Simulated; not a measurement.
# Timings for CH6OZn: PBE and B3LYP

CH6OZn has 9 atoms, and is taken here as neutral and with spin multiplicity 1. A geometry optimisation at the B3LYP/def2-SVP level (89 basis functions) needed 46 s, on 2 threads of an Arm Neoverse V2. Every run below took under a minute.

Neighbour distances at the start: Zn–C 1.95 Å, Zn–H 1.57 Å, O–H 0.97 to 0.99 Å, C–H 1.10 Å. No bond of normal length joins CH4Zn and H2O, which come within 1.86 Å. Geometry optimisation, run with an electronic-structure code. Settings: def2-SVP (89 functions). B3LYP took 46 s on 2 threads of an Arm Neoverse V2. Result: energy −1896.02440 hartree, dipole 3.94 D.

Neighbour distances at the start: Zn–C 1.94 Å, Zn–H 1.57 Å, O–H 0.98 to 0.99 Å, C–H 1.11 Å. No bond of normal length joins CH4Zn and H2O, which come within 1.86 Å. Geometry optimisation, run with an electronic-structure code. Settings: def2-SVP (89 functions). PBE took 33 s on 2 threads of an Arm Neoverse V1. Result: energy −1895.54662 hartree, dipole 3.64 D.

The B3LYP run was launched with `dft run input.yaml --threads 2 --pin off --max-ram 3072MiB --backend cpu --events-out ev --progress --plain --runs-dir out`.

Times are wall-clock times, each measured once on a shared host, where other jobs can slow it. The times of the program are those of a development build of December 2026. Unless noted, its times include a search for a lower state from other starts. The results hold for the settings shown, and need not be converged.
